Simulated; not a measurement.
# The cost of calculations on C3H5BO2

C3H5BO2 (SMILES BC1(C=O)CO1) has 11 atoms, and is taken here as neutral and with spin multiplicity 1. A run at the CCSD(T)/def2-SVP level (109 basis functions) took 8.1 s, on 2 threads of an Intel Xeon Platinum 8375C (Ice Lake). Every run below took under ten seconds.

Neighbour distances include: C–O 1.20 to 1.44 Å, C–C 1.50 Å, B–C 1.55 Å, C–H 1.10 to 1.12 Å. Single points, run with an electronic-structure code. Each one ran with 2 threads of an Intel Xeon Platinum 8375C (Ice Lake).
- MP2 (def2-TZVPP, 256 functions; 6 frozen orbitals): 5.7 s; energy −291.99689 hartree, correlation energy −1.03854 hartree
- CCSD(T) (def2-SVP, 109 functions; 6 frozen orbitals): 8.1 s; energy −291.52545 hartree, correlation energy −0.90823 hartree

No ratio is drawn from the two times, since the runs differ in settings.

Another geometry was used too. Neighbour distances include: C–O 1.20 to 1.43 Å, C–C 1.50 Å, B–C 1.56 Å, C–H 1.09 to 1.11 Å. Single point, computed with an electronic-structure code. Settings: def2-SVP (109 functions); no search from other starts. r²SCAN-D4 took 1.3 s on 2 threads of an Intel Xeon Platinum 8375C (Ice Lake). Result: energy −292.15160 hartree, HOMO–LUMO gap 3.62 eV.

The CCSD(T)/def2-SVP run was launched with `dft run input.yaml --threads 2 --pin off --max-ram 5220MiB --events-out events.jsonl --progress --plain --runs-dir runs`.

Times are wall-clock times, each measured once on a host shared with other jobs, which makes it rough. The program was a development build of December 2026, and later builds may differ in speed. Unless noted, its times include a search for a lower state from other starts. The results hold for the settings shown, and need not be converged.
